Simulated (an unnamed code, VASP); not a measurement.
# In3AlAs4 at 4 levels of theory: results, times and hardware

The system is a crystal of composition In3AlAs4. A run at the HSE06 level (8 atoms, 4×4×4 k mesh) needed 5.4 min in the unnamed code, on 4 threads of an AMD EPYC 7R43 (Zen 3).

Cell: 8 atoms, space group P-43m, edges of 5.995 Å, angles of 90°, 26.94 Å³ per atom. Single points with forces, stress and bands on a path, computed with the unnamed code. Settings: a 4×4×4 k mesh; no spin polarisation. Each one ran with 4 threads of an AMD EPYC 7R43 (Zen 3).
- PBE (plane waves to 420 eV with PAW): 15 s; gap 0.23 eV, pressure 2.0 GPa, largest force 0.046 eV/Å
- r²SCAN (plane waves to 500 eV with PAW): 11 s; gap 0.69 eV, pressure 0.0 GPa, largest force 0.003 eV/Å
- HSE06 (plane waves to 420 eV with PAW): 5.4 min; gap 0.96 eV, pressure 0.0 GPa, largest force 0.035 eV/Å
- PBE0 (plane waves to 420 eV with PAW; also fields on a grid): 5.9 min; gap 1.51 eV, pressure −0.2 GPa, largest force 0.047 eV/Å

No ratio to PBE is drawn for r²SCAN, HSE06 or PBE0, since the runs differ in settings. From PBE to HSE06 the gap goes from 0.23 to 0.96 eV.

Starting cell: 8 atoms, space group P-43m, edges of 6.066 Å, angles of 90°, 27.90 Å³ per atom. Relaxation of cell and atoms, run with VASP 6.6.1. Settings: plane waves to 550 eV with PAW (Al, As, In_d); a 4×4×4 k mesh; no spin polarisation; r²SCAN. Result: relaxed volume 26.92 Å³/atom, gap 0.70 eV.

The HSE06 run was launched with `dft run input.yaml --threads 4 --pin off --max-ram 6451MiB --backend cpu --events-out ev --progress --plain --runs-dir out`.

Each time is the wall time of a single run on a shared host, where other jobs can slow it. The times of the unnamed code are those of a development build of December 2026. Gaps are read on the k mesh, which can miss the band edges. The results hold for the settings shown, and need not be converged.
